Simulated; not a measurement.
# AlPNH4F: results and run times by method

AlPNH4F (SMILES [F][AlH][N-][PH3+]) has 8 atoms, and is taken here as neutral and with spin multiplicity 1. A run at the r²SCAN-D4/def2-SVP level (84 basis functions) needed 1.4 s, on 2 threads of an Arm Neoverse V2.

Neighbour distances include: Al–F 1.65 Å, P–N 1.55 Å, Al–N 1.77 Å, P–H 1.40 Å. Single points, computed with an electronic-structure code. Each one ran with 2 threads of an Arm Neoverse V2.
- r²SCAN-D4 (def2-SVP, 84 functions; no search from other starts): 1.4 s; energy −740.41389 hartree
- HF (STO-3G, 32 functions): 0.10 s; energy −729.94155 hartree

No ratio is drawn from the two times, since the runs differ in settings.

The r²SCAN-D4/def2-SVP run was launched with `dft run input.yaml --threads 2 --pin off --max-ram 4350MiB --events-out events.jsonl --progress --plain --runs-dir runs`.

Each time is the wall time of a single run on a shared host, where other jobs can slow it. The times of the program are those of a development build of December 2026. Unless noted, its times include a search for a lower state from other starts. Results belong to these settings; their convergence is not shown here.
